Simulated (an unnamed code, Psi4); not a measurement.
C2F3N: results and run times by method

C2F3N has 6 atoms, and is taken here with a charge of +1 and with spin multiplicity 2. A run at the CCSD(T)/def2-SVP level (84 basis functions) finished in 1.9 min in the unnamed code, on 1 thread of an Arm Neoverse V2.

Neighbour distances: C–F 1.32 Å, C–N 1.17 to 1.40 Å. Single points, run with the unnamed code. Settings: def2-SVP (84 functions); unrestricted. Hardware for each run: 1 thread of an Arm Neoverse V2.

Method    Energy (hartree)  Correlation energy (hartree)  Wall time  Notes
PBE       −429.23277        –                             21 s
SVWN5     −426.65520        –                             10 s
r²SCAN    −429.45740        –                             21 s
HF        −427.70032        –                             3.3 s
B3LYP     −429.64185        –                             10 s
PBE0      −429.21906        –                             9.9 s
ωB97M-V   −429.54117        –                             77 s
PBE-QIDH  −429.05144        –                             13 s       6 frozen orbitals
MP2       −428.59249        −0.89218                      5.1 s      6 frozen orbitals
RPA@PBE   −428.98674        −1.38814                      47 s       6 frozen orbitals
CCSD(T)   −428.65484        −0.95452                      1.9 min    6 frozen orbitals

No ratio to PBE is drawn for the higher levels, because of different settings or searches for a lower state. ⟨S²⟩ of the unrestricted determinant reaches 1.13, against 0.75 for a pure spin state. MP2 gives 93 % of the correlation energy of CCSD(T).

The geometry is the same as above. Single points, computed with Psi4 1.11. Settings: def2-SVP (84 functions); unrestricted.

Method  Energy (hartree)  Correlation energy (hartree)  Notes
revPBE  −429.52925        –                             also forces
TPSS    −429.69719        –                             also forces
HF      −427.70032        –                             also forces
B3LYP   −429.64185        –                             also forces
B2PLYP  −429.30792        –                             6 frozen orbitals; density fitting for correlation
MP2     −428.59249        −0.89218                      6 frozen orbitals
MP3     −428.59635        −0.89604                      6 frozen orbitals
CCSD    −428.62898        −0.92867                      6 frozen orbitals

⟨S²⟩ of the unrestricted determinant reaches 1.13, against 0.75 for a pure spin state. MP2 gives 96 % of the correlation energy of CCSD. The T1 diagnostic reaches 0.049, so coupled cluster is less dependable here than usual.

The CCSD(T) run was launched with:
    dft run in.yaml --threads 1 --pin off --max-ram 3480MiB --events-out events.jsonl --progress --plain --runs-dir runs

Times are wall-clock times, each measured once on a host shared with other jobs, which makes it rough. The times of the unnamed code are those of a development build of December 2026. Unless noted, its times include a search for a lower state from other starts. Results belong to these settings; their convergence is not shown here.
